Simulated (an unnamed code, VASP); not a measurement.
# What PBE and HSE06 cost for NiS2

The system is a crystal of composition NiS2. A run at the HSE06 level (6 atoms, 2×2×4 k mesh) took 21 s in the unnamed code, on 4 threads of an Arm Neoverse V1.

Cell: 6 atoms, space group P4_2/mnm, edges of 5.207, 5.207 and 3.499 Å, angles of 90°, 15.81 Å³ per atom. Single points with forces and stress, run with the unnamed code. Settings: plane waves to 420 eV with PAW; no spin polarisation. Each one ran with 4 threads of an Arm Neoverse V1.

| Method | k mesh | Gap (eV) | Pressure (GPa) | Largest force (eV/Å) | Wall time |
| --- | --- | --- | --- | --- | --- |
| PBE | 4×4×6 | none | 2.0 | 0.022 | 2.8 s |
| HSE06 | 2×2×4 | none | −1.8 | 0.085 | 21 s |

No ratio is drawn from the two times, since the runs differ in settings.

Starting cell: 6 atoms, space group P4_2/mnm, edges of 5.130, 5.130 and 3.488 Å, angles of 90°, 15.30 Å³ per atom. Relaxation of cell and atoms, run with VASP 6.6.1. Settings: plane waves to 660 eV with PAW (Ni, S); a 4×4×6 k mesh; no spin polarisation; r²SCAN+rVV10. Result: relaxed volume 15.63 Å³/atom, no gap.

The HSE06 run was launched with `dft run input.yaml --threads 4 --pin off --max-ram 4608MiB --backend cpu --events-out ev --progress --plain --runs-dir out`.

Times are wall-clock times, each measured once on a shared host, where other jobs can slow it. The times of the unnamed code are those of a development build of December 2026. The 2×2×4 mesh is coarse, and a denser one would cost more. The results hold for the settings shown, and need not be converged.
